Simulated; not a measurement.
# What r²SCAN and CCSD(T) cost for C7H5NS

C7H5NS (SMILES C=C(C#N)c1cccs1) has 14 atoms, and is taken here as neutral and with spin multiplicity 1. A run at the CCSD(T)/def2-SVP level (155 basis functions) took 51 s, on 4 threads of an Arm Neoverse V1.

Neighbour distances: C–S 1.72 to 1.73 Å, C–N 1.16 Å, C–C 1.35 to 1.46 Å, C–H 1.09 Å. Single points, run with an electronic-structure code. Each one ran with 4 threads of an Arm Neoverse V1.
- MP2 (def2-TZVPP, 360 functions; 13 frozen orbitals): 15 s; energy −721.50639 hartree, correlation energy −1.45595 hartree
- CCSD(T) (def2-SVP, 155 functions; 13 frozen orbitals): 51 s; energy −720.84226 hartree, correlation energy −1.29323 hartree

No cost ratio is given, since the runs differ in settings.

Another geometry was used too. Neighbour distances: C–S 1.71 to 1.74 Å, C–N 1.15 Å, C–C 1.34 to 1.45 Å, C–H 1.07 to 1.08 Å. Single point, run with an electronic-structure code. Settings: def2-SVP (155 functions); no search from other starts. r²SCAN-D4 took 2.7 s on 4 threads of an Arm Neoverse V1. Result: energy −722.06964 hartree.

The CCSD(T)/def2-SVP run was launched with `dft run input.yaml --threads 4 --pin off --max-ram 7830MiB --events-out events.jsonl --progress --plain --runs-dir runs`.

Times are wall-clock times, each measured once on a host shared with other jobs, which makes it rough. The times of the program are those of a development build of December 2026. Unless noted, its times include a search for a lower state from other starts. The results hold for the settings shown, and need not be converged.
